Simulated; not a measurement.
HgCd3O4 at 3 levels of theory: results, times and hardware

The system is a crystal of composition HgCd3O4. A run at the r²SCAN level (8 atoms, 8×8×8 k mesh) took 20 s, on 4 threads of an Intel Xeon 6975P-C (Granite Rapids).

Cell: 8 atoms, space group Pm-3m, edges of 4.809 Å, angles of 90°, 13.90 Å³ per atom. Single points with forces and stress, computed with an electronic-structure code. Settings: no spin polarisation. Each run used 4 threads of an Intel Xeon 6975P-C (Granite Rapids).

Method  Basis        k mesh  Gap (eV)  Pressure (GPa)  Wall time  Notes
LDA     PAW, 420 eV  8×8×8   none      −11.1           15 s       also bands on a path, DOS, Bader charges, populations and fields on a grid
PBE     PAW, 420 eV  4×4×4   none      0.1             0.88 s
r²SCAN  PAW, 500 eV  8×8×8   none      −5.1            20 s       also bands on a path, DOS, Bader charges and populations

No ratio to PBE is drawn for r²SCAN, since the runs differ in settings.

The r²SCAN run was launched with:
    dft run input.yaml --threads 4 --pin off --max-ram 8192MiB --backend cpu --events-out ev --progress --plain --runs-dir out

Each time is the wall time of a single run on a shared host, where other jobs can slow it. The times of the program are those of a development build of December 2026. The results hold for the settings shown, and need not be converged.
